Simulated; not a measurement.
# Timings for C4H7NOSe: HF and r²SCAN

C4H7NOSe (SMILES O=CNC=CC[SeH]) has 14 atoms, and is taken here as neutral and with spin multiplicity 1. A run at the r²SCAN-D4/def2-SVP level (151 basis functions) finished in 2.1 s, on 4 threads of an Arm Neoverse V2.

Neighbour distances include: C–Se 2.01 Å, C–O 1.20 Å, C–N 1.36 to 1.39 Å, C–C 1.33 to 1.48 Å. Single points, run with an electronic-structure code. Each one ran with 4 threads of an Arm Neoverse V2.
- r²SCAN-D4 (def2-SVP, 151 functions; no search from other starts): 2.1 s; energy −2687.48537 hartree
- HF (STO-3G, 55 functions): 0.24 s; energy −2654.76185 hartree

No ratio is drawn from the two times, since the runs differ in settings.

The r²SCAN-D4/def2-SVP run was launched with `dft run input.yaml --threads 4 --pin off --max-ram 7830MiB --events-out events.jsonl --progress --plain --runs-dir runs`.

Times are wall-clock times, each measured once on a shared host, where other jobs can slow it. The times of the program are those of a development build of December 2026. Unless noted, its times include a search for a lower state from other starts. The results hold for the settings shown, and need not be converged.
